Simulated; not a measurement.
# How long does r²SCAN take for NiTe2?

The system is a crystal of composition NiTe2. A relaxation of cell and atoms at the r²SCAN level (6 atoms, 4×4×4 k mesh) finished in 83 s, on 1 thread of an Arm Neoverse V1.

Starting cell: 6 atoms, space group Fd-3m, edges of 5.698 Å, angles of 60°, 21.80 Å³ per atom. Relaxations of cell and atoms, run with an electronic-structure code. Settings: a 4×4×4 k mesh; no spin polarisation. Each one ran with 1 thread of an Arm Neoverse V1.
- PBE (plane waves to 420 eV with PAW): 31 s; relaxed volume 27.00 Å³/atom, no gap
- r²SCAN (plane waves to 500 eV with PAW): 83 s; relaxed volume 26.99 Å³/atom, no gap

No ratio is drawn from the two times, since the runs differ in settings.

The r²SCAN run was launched with `dft run input.yaml --threads 1 --pin off --max-ram 3072MiB --backend cpu --events-out ev --progress --plain --runs-dir out`.

Times are wall-clock times, each measured once on a shared host, where other jobs can slow it. The program was a development build of December 2026, and later builds may differ in speed. Results belong to these settings; their convergence is not shown here.
